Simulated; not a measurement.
# Mo2S4: results and run times by method

Mo2S4 has 6 atoms, and is taken here with a charge of +1 and with spin multiplicity 2. A run at the PBE0-D4/def2-TZVP level (228 basis functions) took 28 s, on 4 threads of an Arm Neoverse V1. Every run below took under a minute.

Neighbour distances: Mo–Mo 2.37 Å, Mo–S 2.11 to 2.30 Å. Single points, computed with an electronic-structure code. Settings: def2-TZVP (228 functions); unrestricted; no search from other starts; core potential. Hardware for each run: 4 threads of an Arm Neoverse V1.

| Method | Energy (hartree) | Wall time | Notes |
| --- | --- | --- | --- |
| PBE-D4 | −1728.60395 | 11 s | started from an earlier run |
| r²SCAN-D4 | −1729.15392 | 27 s | started from an earlier run |
| PBE0-D4 | −1728.58578 | 28 s |  |

No ratio to PBE-D4 is drawn for r²SCAN-D4 or PBE0-D4, because of different settings or a start from an earlier run.

The PBE0-D4 run was launched with `dft run in.yaml --threads 4 --pin off --events-out ev --progress --plain --max-ram 4787MiB`.

Times are wall-clock times, each measured once on a shared host, where other jobs can slow it. The program was a development build of December 2026, and later builds may differ in speed. The results hold for the settings shown, and need not be converged.
